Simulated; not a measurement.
# Timings for Sc2OsPd: PBE and r²SCAN

The system is a crystal of composition Sc2OsPd. A relaxation of cell and atoms at the r²SCAN level (4 atoms, 12×12×12 k mesh) needed 91 s, on 1 thread of an Arm Neoverse V1. Every run below took under five minutes.

Starting cell: 4 atoms, space group Fm-3m, edges of 4.585 Å, angles of 60°, 17.03 Å³ per atom. Relaxations of cell and atoms, computed with an electronic-structure code. Settings: a 12×12×12 k mesh; no spin polarisation.

| Method | Basis | Relaxed volume (Å³/atom) | Gap (eV) | Wall time | Hardware |
| --- | --- | --- | --- | --- | --- |
| PBE | PAW, 420 eV | 17.23 | none | 28 s | 1 thread, AMD EPYC 7B13 (Zen 3) |
| r²SCAN | PAW, 500 eV | 16.94 | none | 91 s | 1 thread, Arm Neoverse V1 |

No cost ratio is given, since the runs differ in hardware and settings.

The r²SCAN run was launched with `dft run input.yaml --threads 1 --pin off --max-ram 2560MiB --backend cpu --events-out ev --progress --plain --runs-dir out`.

Each time is the wall time of a single run on a host shared with other jobs, which makes it rough. The program was a development build of December 2026, and later builds may differ in speed. Results belong to these settings; their convergence is not shown here.
